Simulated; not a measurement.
# BSi127C128: results and run times by method

The system is a supercell of composition BSi127C128 with a charge of −1 per cell. A run at the HSE06 level (256 atoms, 1×1×1 shifted k mesh) took 3.0 min, on one NVIDIA GB200 GPU and 8 threads of an Arm Neoverse V2. Every run below took under ten minutes.

Cell: 256 atoms, edges of 12.312, 10.663 and 20.152 Å, angles of 90°, 10.33 Å³ per atom. Single points with forces, populations and analysis of states, run with an electronic-structure code. Settings: a 1×1×1 shifted k mesh; no spin polarisation; symmetry off.

| Method | Basis | Gap (eV) | Largest force (eV/Å) | Wall time | Hardware |
| --- | --- | --- | --- | --- | --- |
| LDA | PAW, 420 eV | 2.44 | 0.068 | 21 s | 1 × NVIDIA H100 + 4 threads, AMD EPYC 7R13 (Zen 3) |
| PBE | PAW, 420 eV | 2.50 | 0.027 | 19 s | 1 × NVIDIA H100 + 4 threads, AMD EPYC 7R13 (Zen 3) |
| r²SCAN | PAW, 500 eV | 2.88 | 0.275 | 32 s | 1 × NVIDIA H100 + 4 threads, AMD EPYC 7R13 (Zen 3) |
| HSE06 | PAW, 420 eV | 3.43 | 0.191 | 3.0 min | 1 × NVIDIA GB200 + 8 threads, Arm Neoverse V2 |
| PBE0 | PAW, 420 eV | 4.17 | 0.203 | 5.4 min | 1 × NVIDIA H100 + 4 threads, AMD EPYC 7R13 (Zen 3) |

No ratio to PBE is drawn for r²SCAN, HSE06 or PBE0, because of different hardware or settings or a GPU on a shared host. The gap is 0.93 eV wider with HSE06 than with PBE.

The HSE06 run was launched with `dft run in.yaml --threads 8 --pin off --max-ram 118750MiB --runs-dir r --events-out ev --progress --plain --backend cuda --devices 0, --max-vram 170GiB`.

Times are wall-clock times, each measured once on a host shared with other jobs, which makes it rough. Other jobs may have used the GPU too. The program was a development build of December 2026, and later builds may differ in speed. Gaps lie between the cell's highest filled and lowest empty level on the k mesh. The results hold for the settings shown, and need not be converged.
